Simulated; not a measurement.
# Pt3Si at 3 levels of theory: results, times and hardware

Pt3Si has 4 atoms, and is taken here with a charge of −1 and with spin multiplicity 2. A run at the PBE0-D4/def2-TZVPD level (172 basis functions) needed 18 s, on 2 threads of an Arm Neoverse V2, building on an earlier run. Every run below took under a minute.

Neighbour distances: Pt–Pt 2.63 Å, Pt–Si 2.32 Å. Single points, run with an electronic-structure code. Settings: def2-TZVPD (172 functions); unrestricted; no search from other starts; core potential; started from an earlier run. Each one ran with 2 threads of an Arm Neoverse V2.

| Method | Energy (hartree) | Wall time |
| --- | --- | --- |
| PBE-D4 | −647.72158 | 11 s |
| r²SCAN-D4 | −647.84131 | 25 s |
| PBE0-D4 | −647.54569 | 18 s |

No ratio to PBE-D4 is drawn for r²SCAN-D4 or PBE0-D4, because of a start from an earlier run. ⟨S²⟩ of the unrestricted determinant reaches 1.72, against 0.75 for a pure spin state.

The PBE0-D4 run was launched with `dft run in.yaml --threads 2 --pin off --events-out ev --progress --plain --max-ram 4352MiB`.

Times are wall-clock times, each measured once on a host shared with other jobs, which makes it rough. The program was a development build of December 2026, and later builds may differ in speed. Results belong to these settings; their convergence is not shown here.
